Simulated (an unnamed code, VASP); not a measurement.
Timings for Al30SiO48: PBE, HSE06 and more

The system is a supercell of composition Al30SiO48. A run at the HSE06 level (79 atoms, 1×1×1 k mesh) took 2.2 min in the unnamed code, on 8 threads of an Arm Neoverse V2, building on an earlier run.

Cell: 79 atoms, edges of 10.361 Å, angles of 55.3°, 8.87 Å³ per atom. Single points with forces, computed with the unnamed code. Settings: a 1×1×1 k mesh; spin-polarised; total moment held. Each run used 8 threads of an Arm Neoverse V2.

Method  Basis                         Gap (eV)  Largest force (eV/Å)  Net moment (μB)  Wall time  Notes
PBE     PAW (an earlier set), 420 eV  0.31      0.018                 2.00             3.8 s      started from an earlier run
r²SCAN  PAW (an earlier set), 500 eV  0.47      0.221                 2.00             21 s
HSE06   PAW (an earlier set), 420 eV  1.02      0.505                 2.00             2.2 min    started from an earlier run; also populations, field gradients and analysis of states

No ratio to PBE is drawn for r²SCAN or HSE06, since the runs differ in settings. From PBE to HSE06 the gap goes from 0.31 to 1.02 eV. At one k point in this cell, the results of HSE06 may be off.

The cell is the same as above. Single points with forces, stress and populations, computed with VASP 6.6.1. Settings: a 1×1×1 k mesh; spin-polarised; total moment held. Each one ran with one NVIDIA H100 GPU and 1 MPI rank on an AMD EPYC 7R13 (Zen 3).

Method  Basis                    Pressure (GPa)  Largest force (eV/Å)  Net moment (μB)
PBE     PAW (Al, O, Si), 520 eV  −0.4            0.034                 2.00
r²SCAN  PAW (Al, O, Si), 580 eV  −8.2            0.231                 2.00

The HSE06 run was launched with:
    dft run input.yaml --threads 8 --pin off --max-ram 19783MiB --backend cpu --events-out ev --progress --plain --runs-dir out

Each time is the wall time of a single run on a host shared with other jobs, which makes it rough. The times of the unnamed code are those of a development build of December 2026. With spin, its times can include a search for a lower state. Gaps lie between the cell's highest filled and lowest empty level on the k mesh. The 1×1×1 mesh is coarse, and a denser one would cost more. Results belong to these settings; their convergence is not shown here.
